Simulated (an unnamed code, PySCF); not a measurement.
What r²SCAN and CCSD(T) cost for C5H5NO

C5H5NO (SMILES N=CC1=CCC1=O) has 12 atoms, and is taken here as neutral and with spin multiplicity 1. A run at the CCSD(T)/def2-SVP level (123 basis functions) finished in 25 s in the unnamed code, on 2 threads of an Arm Neoverse V1. Every run below took under a minute.

Neighbour distances include: C–O 1.21 Å, C–N 1.29 Å, C–C 1.37 to 1.57 Å, N–H 1.04 Å. Single points, computed with the unnamed code. Each run used 2 threads of an Arm Neoverse V1.

Method   Basis                       Energy (hartree)  Correlation energy (hartree)  Wall time  Notes
MP2      def2-TZVPP (287 functions)  −322.81818        −1.21018                      11 s       7 frozen orbitals
CCSD(T)  def2-SVP (123 functions)    −322.31233        −1.07333                      25 s       7 frozen orbitals

No ratio is drawn from the two times, since the runs differ in settings.

Another geometry was used too. Neighbour distances include: C–O 1.19 Å, C–N 1.26 Å, C–C 1.35 to 1.54 Å, N–H 1.02 Å. TDDFT calculation with polarisability, computed with PySCF 2.14.0 (with in-house routines). Settings: def2-SVPD (183 functions); density fitting; BHandHLYP (1 singlet). Result: lowest singlet excitation 4.16 eV, HOMO–LUMO gap 7.80 eV.

Neighbour distances include: C–O 1.19 Å, C–N 1.26 Å, C–C 1.35 to 1.54 Å, N–H 1.02 Å. Single point, computed with the unnamed code. Settings: def2-SVP (123 functions); no search from other starts. r²SCAN-D4 took 2.4 s on 2 threads of an Arm Neoverse V1. Result: energy −323.01516 hartree, HOMO–LUMO gap 3.08 eV.

The CCSD(T)/def2-SVP run was launched with:
    dft run input.yaml --threads 2 --pin off --max-ram 5220MiB --events-out events.jsonl --progress --plain --runs-dir runs

Times are wall-clock times, each measured once on a host shared with other jobs, which makes it rough. The times of the unnamed code are those of a development build of December 2026. Unless noted, its times include a search for a lower state from other starts. Results belong to these settings; their convergence is not shown here.
